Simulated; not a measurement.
# The cost of calculations on Si2H6

Si2H6 has 8 atoms, and is taken here as neutral and with spin multiplicity 1. A geometry optimisation at the PBE0/def2-SVP level (66 basis functions) finished in 14 s, on 1 thread of an Intel Xeon 6975P-C (Granite Rapids). Every run below took under a minute.

Neighbour distances at the start: Si–Si 2.39 Å, Si–H 1.50 to 1.53 Å, H–H 0.72 Å. No bond of normal length joins Si2H4 and H2, which come within 2.65 Å. Geometry optimisation, computed with an electronic-structure code. Settings: def2-SVP (66 functions). PBE0 took 14 s on 1 thread of an Intel Xeon 6975P-C (Granite Rapids). Result: energy −582.05357 hartree, dipole 1.20 D.

Neighbour distances at the start: Si–Si 2.40 Å, Si–H 1.49 to 1.53 Å, H–H 0.72 Å. No bond of normal length joins Si2H4 and H2, which come within 2.66 Å. Geometry optimisation, computed with an electronic-structure code. Settings: def2-SVP (66 functions). B3LYP took 16 s on 1 thread of an Arm Neoverse V1. Result: energy −582.35203 hartree, dipole 1.25 D.

The PBE0 run was launched with `dft run input.yaml --threads 1 --pin off --max-ram 2048MiB --backend cpu --events-out ev --progress --plain --runs-dir out`.

Each time is the wall time of a single run on a shared host, where other jobs can slow it. The program was a development build of December 2026, and later builds may differ in speed. Unless noted, its times include a search for a lower state from other starts. The results hold for the settings shown, and need not be converged.
